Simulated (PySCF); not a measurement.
# What BLYP and r²SCAN cost for DyNH6

DyNH6 has 8 atoms, and is taken here with a charge of +1 and with spin multiplicity 1. A run at the r²SCAN level (74 basis functions) needed 12 s in PySCF, on 2 threads of an Intel Xeon Platinum 8259CL (Cascade Lake), building on an earlier run. Every run below took under a minute.

Neighbour distances: Dy–N 2.35 Å, Dy–H 1.85 Å, N–H 1.03 Å. Single points with forces, run with PySCF 2.14.0. Settings: Dy lcecp-2-SVP with ECP54, H def2-SVP, N def2-SVP (74 functions); density fitting; 8 f electrons in the core, outside the multiplicity; started from an earlier run. Each run used 2 threads of an Intel Xeon Platinum 8259CL (Cascade Lake).
- BLYP: 9.2 s; energy −101.98640 hartree, HOMO–LUMO gap 3.54 eV
- r²SCAN: 12 s; energy −102.02634 hartree, HOMO–LUMO gap 4.11 eV

No cost ratio is given, because of a start from an earlier run.

The r²SCAN run was launched with `OMP_NUM_THREADS=2 python run.py`.

Times are wall-clock times, each measured once on a host shared with other jobs, which makes it rough. Results belong to these settings; their convergence is not shown here.
